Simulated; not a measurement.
# What PBE and CCSD(T) cost for CdCl2

CdCl2 has 3 atoms, and is taken here with a charge of +1 and with spin multiplicity 4, which need not be its ground state. A run at the CCSD(T)/def2-TZVPP level (140 basis functions) needed 71 s, on 4 threads of an Arm Neoverse V2, building on an earlier run.

Neighbour distances: Cd–Cl 2.91 Å. Single points, run with an electronic-structure code. Settings: unrestricted; no search from other starts; core potential; started from an earlier run. Each run used 4 threads of an Arm Neoverse V2.

| Method | Basis | Energy (hartree) | Correlation energy (hartree) | Wall time | Notes |
| --- | --- | --- | --- | --- | --- |
| PBE-D4 | def2-TZVP (114 functions) | −1087.41237 | – | 7.5 s |  |
| revPBE-D4 | def2-TZVP (114 functions) | −1087.67893 | – | 4.6 s |  |
| r²SCAN-D4 | def2-TZVP (114 functions) | −1087.77776 | – | 22 s |  |
| HF | def2-TZVP (114 functions) | −1085.57497 | – | 3.4 s |  |
| B3LYP-D4 | def2-TZVP (114 functions) | −1087.87995 | – | 18 s |  |
| HSE06-D4 | def2-TZVP (114 functions) | −1087.46206 | – | 14 s |  |
| r²SCAN0-D4 | def2-TZVP (114 functions) | −1087.73985 | – | 26 s |  |
| MP2 | def2-TZVP (114 functions) | −1086.35230 | −0.77733 | 5.5 s | 10 frozen orbitals |
| RPA@PBE | def2-TZVP (114 functions) | −1086.71134 | −1.18525 | 18 s | 10 frozen orbitals |
| CCSD(T) | def2-TZVPP (140 functions) | −1086.61089 | −1.03562 | 71 s | 10 frozen orbitals |

No ratio to PBE-D4/def2-TZVP is drawn for the higher levels, because of different settings or a start from an earlier run.

The CCSD(T)/def2-TZVPP run was launched with `dft run in.yaml --threads 4 --pin off --events-out ev --progress --plain --max-ram 3916MiB`.

Each time is the wall time of a single run on a shared host, where other jobs can slow it. The program was a development build of December 2026, and later builds may differ in speed. Results belong to these settings; their convergence is not shown here.
